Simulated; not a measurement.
# How long does HSE06 take for In12P11F?

The system is a supercell of composition In12P11F. A run at the HSE06 level (24 atoms, 1×1×1 shifted k mesh) needed 12 s, on one NVIDIA H100 GPU and 4 threads of an AMD EPYC 7R13 (Zen 3).

Cell: 24 atoms, edges of 8.313, 8.313 and 12.469 Å, angles of 60°, 25.39 Å³ per atom. Single points with forces, populations and analysis of states, run with an electronic-structure code. Settings: a 1×1×1 shifted k mesh; no spin polarisation; symmetry off.

| Method | Basis | Gap (eV) | Largest force (eV/Å) | Wall time | Hardware |
| --- | --- | --- | --- | --- | --- |
| r²SCAN | PAW, 500 eV | 1.96 | 0.113 | 19 s | 4 threads, AMD EPYC 7R13 (Zen 3) |
| HSE06 | PAW, 420 eV | 2.42 | 0.126 | 12 s | 1 × NVIDIA H100 + 4 threads, AMD EPYC 7R13 (Zen 3) |

No cost ratio is given, since the runs differ in hardware and settings. At one k point in this cell, the results of HSE06 may be off.

The HSE06 run was launched with `dft run in.yaml --threads 4 --pin off --max-ram 61750MiB --runs-dir r --events-out ev --progress --plain --backend cuda --devices 0, --max-vram 37GiB`.

Each time is the wall time of a single run on a host shared with other jobs, which makes it rough. Other jobs may have used the GPU too. The program was a development build of December 2026, and later builds may differ in speed. Gaps lie between the cell's highest filled and lowest empty level on the k mesh. The 1×1×1 mesh is coarse, and a denser one would cost more. The results hold for the settings shown, and need not be converged.
